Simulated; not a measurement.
What PBE and CCSDT(Q) cost for GeSiH4

GeSiH4 has 6 atoms, and is taken here as neutral and with spin multiplicity 3, which need not be its ground state. A run at the CCSDT(Q)/cc-pVTZ level (133 basis functions) finished in 80 s, on one NVIDIA H100 GPU and 2 threads of an AMD EPYC 7R13 (Zen 3). Every run below took under five minutes.

Neighbour distances: Ge–Si 2.46 Å, Ge–H 1.59 Å, Si–H 1.49 Å. Single points, run with an electronic-structure code. Settings: unrestricted.

Method    Basis                    Energy (hartree)  Correlation energy (hartree)  Dipole (D)  Wall time  Hardware                                            Notes
PBE       cc-pVTZ (133 functions)  −2368.37896       –                             –           21 s       1 × NVIDIA H100 + 2 threads, AMD EPYC 7R13 (Zen 3)
B97M-V    cc-pVTZ (133 functions)  −2368.38626       –                             –           20 s       1 × NVIDIA H100 + 2 threads, AMD EPYC 7R13 (Zen 3)
r²SCAN    cc-pVDZ (65 functions)   −2368.72927       –                             0.19        5.5 s      1 thread, AMD EPYC 7R13 (Zen 3)                     also forces
HF        cc-pVTZ (133 functions)  −2366.61021       –                             –           3.7 s      1 thread, AMD EPYC 7R13 (Zen 3)
B3LYP     cc-pVTZ (133 functions)  −2368.92600       –                             –           16 s       1 × NVIDIA H100 + 2 threads, AMD EPYC 7R13 (Zen 3)
PBE0      cc-pVDZ (65 functions)   −2368.38189       –                             0.18        3.3 s      1 thread, AMD EPYC 7R13 (Zen 3)                     also forces
ωB97M-V   cc-pVDZ (65 functions)   −2368.61286       –                             0.19        13 s       1 thread, AMD EPYC 7R13 (Zen 3)                     also forces
B2PLYP    cc-pVTZ (133 functions)  −2368.31215       –                             –           25 s       1 × NVIDIA H100 + 2 threads, AMD EPYC 7R13 (Zen 3)  19 frozen orbitals
RPA@PBE   cc-pVTZ (133 functions)  −2367.02397       −0.45559                      –           18 s       1 × NVIDIA H100 + 2 threads, AMD EPYC 7R13 (Zen 3)  19 frozen orbitals
CCSD(T)   cc-pVDZ (65 functions)   −2366.73924       −0.21682                      –           9.5 s      1 thread, AMD EPYC 7R13 (Zen 3)                     19 frozen orbitals; also forces
CCSDT(Q)  cc-pVTZ (133 functions)  −2366.87150       −0.26125                      –           80 s       1 × NVIDIA H100 + 2 threads, AMD EPYC 7R13 (Zen 3)  19 frozen orbitals

No ratio to PBE/cc-pVTZ is drawn for the higher levels, because of different hardware or settings or searches for a lower state. A busy host probably lengthened several of these runs.

Another geometry was used too. Neighbour distances: Ge–Si 2.37 Å, Ge–H 1.55 Å, Si–H 1.48 to 1.49 Å. Single points, computed with an electronic-structure code. Hardware for each run: 1 thread of an Arm Neoverse V2.

Method            Basis                   Energy (hartree)  Correlation energy (hartree)  Wall time  Notes
PBE               cc-pVDZ (65 functions)  −2368.30772       –                             2.0 s      unrestricted
MP2               6-31G (50 functions)    −2366.25341       −0.08805                      1.2 s      19 frozen orbitals; restricted open-shell
SC-NEVPT2(10,10)  cc-pVDZ (65 functions)  −2366.70639       –                             15 s       frozen core; restricted open-shell

No ratio to PBE/cc-pVDZ is drawn for MP2/6-31G or SC-NEVPT2(10,10)/cc-pVDZ, since the runs differ in settings.

The CCSDT(Q)/cc-pVTZ run was launched with:
    dft run in.yaml --threads 2 --pin off --events-out ev --progress --plain --max-ram 24576MiB --backend cuda --devices 0, --max-vram 18GiB

Times are wall-clock times, each measured once on a shared host, where other jobs can slow it. Other jobs may have used the GPU too. The times of the program are those of a development build of December 2026. Unless noted, its times include a search for a lower state from other starts. Results belong to these settings; their convergence is not shown here.
